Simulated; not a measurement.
# How long does CCSD(T) take for C3H9BClN?

C3H9BClN (SMILES C=CC[NH2+][BH2-]Cl) has 15 atoms, and is taken here as neutral and with spin multiplicity 1. A run at the CCSD(T)/def2-SVP level (133 basis functions) needed 18 s, on 4 threads of an Arm Neoverse V1. Every run below took under a minute.

Neighbour distances include: B–Cl 1.87 Å, C–N 1.50 Å, C–C 1.34 to 1.50 Å, B–N 1.63 Å. Single points, run with an electronic-structure code. Hardware for each run: 4 threads of an Arm Neoverse V1.

| Method | Basis | Energy (hartree) | Correlation energy (hartree) | Wall time | Notes |
| --- | --- | --- | --- | --- | --- |
| MP2 | def2-TZVPP (323 functions) | −658.62167 | −1.03291 | 8.7 s | 10 frozen orbitals |
| CCSD(T) | def2-SVP (133 functions) | −658.13739 | −0.92283 | 18 s | 10 frozen orbitals |

No cost ratio is given, since the runs differ in settings.

Another geometry was used too. Neighbour distances include: B–Cl 1.84 Å, C–N 1.47 Å, C–C 1.32 to 1.50 Å, B–N 1.63 Å. Single point, computed with an electronic-structure code. Settings: def2-SVP (133 functions); no search from other starts. r²SCAN-D4 took 1.6 s on 4 threads of an Arm Neoverse V1. Result: energy −659.11912 hartree.

The CCSD(T)/def2-SVP run was launched with `dft run input.yaml --threads 4 --pin off --max-ram 7830MiB --events-out events.jsonl --progress --plain --runs-dir runs`.

Times are wall-clock times, each measured once on a host shared with other jobs, which makes it rough. The program was a development build of December 2026, and later builds may differ in speed. Unless noted, its times include a search for a lower state from other starts. Results belong to these settings; their convergence is not shown here.
